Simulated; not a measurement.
Timings for Si2H4Cl: PBE, CCSD(T) and more

Si2H4Cl has 7 atoms, and is taken here with a charge of +1 and with spin multiplicity 1. A run at the CCSD(T)/def2-TZVPP level (182 basis functions) needed 42 s, on 2 threads of an Arm Neoverse N1. Every run below took under a minute.

Neighbour distances: Si–Cl 2.10 to 2.55 Å, Si–Si 2.25 Å, Si–H 1.48 to 1.62 Å, H–H 0.77 Å. No bond of normal length joins Si2H2Cl and H2, which come within 2.08 Å. Single points, computed with an electronic-structure code. Settings: def2-TZVPP (182 functions). Hardware for each run: 2 threads of an Arm Neoverse N1.

Method     Energy (hartree)  Correlation energy (hartree)  HOMO–LUMO gap (eV)  Wall time  Notes
PBE-D4     −1040.79368       –                             –                   3.2 s
r²SCAN-D4  −1041.18457       –                             –                   7.0 s
B3LYP-D4   −1041.33881       –                             –                   4.2 s
PBE0-D4    −1040.87814       –                             5.53                4.2 s
ωB97M-V    −1041.19849       –                             –                   15 s
CCSD(T)    −1039.87980       −0.50562                      –                   42 s       15 frozen orbitals

On like hardware and at like settings, r²SCAN-D4 took about 2.2 times as long as PBE-D4, ωB97M-V about 4.5 times and CCSD(T) about 13 times.

The CCSD(T) run was launched with:
    dft run in.yaml --threads 2 --pin off --events-out ev --progress --plain --max-ram 4352MiB

Times are wall-clock times, each measured once on a host shared with other jobs, which makes it rough. The times of the program are those of a development build of December 2026. Unless noted, its times include a search for a lower state from other starts. The results hold for the settings shown, and need not be converged.
